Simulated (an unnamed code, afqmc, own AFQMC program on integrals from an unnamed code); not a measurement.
The cost of calculations on SbH3

SbH3 has 4 atoms, and is taken here with a charge of +1 and with spin multiplicity 4, which need not be its ground state. A run at the CCSD(T)/def2-TZVPP level (92 basis functions) needed 47 s in the unnamed code, on 1 thread of an AMD EPYC 7R13 (Zen 3).

Neighbour distances: Sb–H 1.68 Å. Single points, computed with the unnamed code. Settings: core potential.

Method    Basis                       Energy (hartree)  Correlation energy (hartree)  Wall time  Hardware                                            Notes
PBE       def2-SVP (41 functions)     −241.38454        –                             5.5 s      1 thread, AMD EPYC 7R13 (Zen 3)                     unrestricted
r²SCAN    def2-SVP (41 functions)     −241.48549        –                             12 s       1 thread, AMD EPYC 7R13 (Zen 3)                     unrestricted
HF        def2-SVP (41 functions)     −240.38669        –                             1.2 s      1 thread, AMD EPYC 7R13 (Zen 3)                     unrestricted
B3LYP     def2-SVP (41 functions)     −241.47403        –                             3.8 s      1 thread, AMD EPYC 7R13 (Zen 3)                     unrestricted
PBE0      def2-SVP (41 functions)     −241.39547        –                             2.7 s      1 thread, AMD EPYC 7R13 (Zen 3)                     unrestricted
ωB97M-V   def2-SVP (41 functions)     −241.32812        –                             12 s       1 thread, AMD EPYC 7R13 (Zen 3)                     unrestricted
B2PLYP    def2-SVP (41 functions)     −241.09383        –                             3.6 s      1 thread, AMD EPYC 7R13 (Zen 3)                     9 frozen orbitals; unrestricted
MP2       def2-QZVPP (172 functions)  −240.50787        −0.10337                      64 s       1 thread, Arm Neoverse N1                           9 frozen orbitals; unrestricted
RPA@PBE   def2-SVP (41 functions)     −240.55622        −0.19257                      8.0 s      1 thread, AMD EPYC 7R13 (Zen 3)                     9 frozen orbitals; unrestricted
CCSD(T)   def2-SVP (41 functions)     −240.48829        −0.10160                      3.5 s      1 thread, AMD EPYC 7R13 (Zen 3)                     9 frozen orbitals; unrestricted
CCSD(T)   def2-TZVPP (92 functions)   −240.52667        −0.12505                      47 s       1 thread, AMD EPYC 7R13 (Zen 3)                     9 frozen orbitals; unrestricted; also forces
CCSDT(Q)  def2-SVP (41 functions)     −240.49127        −0.10458                      12 s       1 thread, AMD EPYC 7R13 (Zen 3)                     9 frozen orbitals; unrestricted
CCSDTQ    def2-SVP (41 functions)     −240.49137        −0.10467                      22 s       1 × NVIDIA H100 + 2 threads, AMD EPYC 7R13 (Zen 3)  9 frozen orbitals; unrestricted
full CI   def2-SVP (41 functions)     −240.49072        –                             56 s       1 × NVIDIA H100 + 2 threads, AMD EPYC 7R13 (Zen 3)  9 frozen orbitals; restricted open-shell

No ratio to PBE/def2-SVP is drawn for the higher levels, because of different hardware or settings or searches for a lower state. CCSDTQ/def2-SVP lies 3.08 millihartree below CCSD(T)/def2-SVP. The T1 diagnostic reaches 0.070, so coupled cluster is less dependable here than usual.

The geometry is the same as above. Single point, run with afqmc (an in-house AFQMC program). Settings: def2-SVP (41 functions); unrestricted; 7 correlated electrons; integrals made beforehand. AFQMC/HF (phaseless, with the HF trial state; statistical error 0.83 millihartree) result: energy −240.48463 hartree.

The CCSD(T)/def2-TZVPP run was launched with:
    dft run in.yaml --threads 1 --pin off --events-out ev --progress --plain --max-ram 4096MiB --backend cpu

Times are wall-clock times, each measured once on a host shared with other jobs, which makes it rough. Other jobs may have used the GPU too. The unnamed code was a development build of December 2026, and later builds may differ in speed. Unless noted, its times include a search for a lower state from other starts. The results hold for the settings shown, and need not be converged.
